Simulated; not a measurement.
# Timings for C4H5FN2O: HF and r²SCAN

C4H5FN2O (SMILES CCc1nc(F)no1) has 13 atoms, and is taken here as neutral and with spin multiplicity 1. A run at the r²SCAN-D4/def2-SVP level (137 basis functions) finished in 1.8 s, on 4 threads of an Arm Neoverse V1. Every run below took under ten seconds.

Neighbour distances include: C–F 1.30 Å, N–O 1.36 Å, C–O 1.34 Å, C–N 1.30 to 1.35 Å. Single points, run with an electronic-structure code. Each run used 4 threads of an Arm Neoverse V1.
- r²SCAN-D4 (def2-SVP, 137 functions; no search from other starts): 1.8 s; energy −439.40505 hartree
- HF (STO-3G, 45 functions): 0.18 s; energy −431.87727 hartree

No cost ratio is given, since the runs differ in settings.

The r²SCAN-D4/def2-SVP run was launched with `dft run input.yaml --threads 4 --pin off --max-ram 7830MiB --events-out events.jsonl --progress --plain --runs-dir runs`.

Times are wall-clock times, each measured once on a shared host, where other jobs can slow it. The times of the program are those of a development build of December 2026. Unless noted, its times include a search for a lower state from other starts. The results hold for the settings shown, and need not be converged.
